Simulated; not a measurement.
# Timings for SrMg2: PBE and r²SCAN

The system is a crystal of composition SrMg2. A run at the r²SCAN level (3 atoms, 12×12×12 k mesh) took 8.6 s, on 1 thread of an AMD EPYC 9R45 (Zen 5). Every run below took under a minute.

Starting cell: 3 atoms, space group I4/mmm, edges of 6.618 Å, angles of 144.6°, 144.6° and 50.9°, 32.18 Å³ per atom. Relaxation of cell and atoms, run with an electronic-structure code. Settings: plane waves to 420 eV with PAW; a 12×12×12 k mesh; no spin polarisation. PBE took 23 s on 1 thread of an AMD EPYC 9R45 (Zen 5). Result: relaxed volume 32.02 Å³/atom, no gap.

Another cell: 3 atoms, space group I4/mmm, edges of 6.832 Å, angles of 146.6°, 146.6° and 47.9°, 32.02 Å³ per atom. Single point with forces and stress, computed with an electronic-structure code. Settings: plane waves to 500 eV with PAW; a 12×12×12 k mesh; no spin polarisation. r²SCAN took 8.6 s on 1 thread of an AMD EPYC 9R45 (Zen 5). Result: no gap, pressure −0.1 GPa, largest force 0.044 eV/Å.

The r²SCAN run was launched with `dft run input.yaml --threads 1 --pin off --max-ram 2560MiB --backend cpu --events-out ev --progress --plain --runs-dir out`.

Times are wall-clock times, each measured once on a shared host, where other jobs can slow it. The program was a development build of December 2026, and later builds may differ in speed. The results hold for the settings shown, and need not be converged.
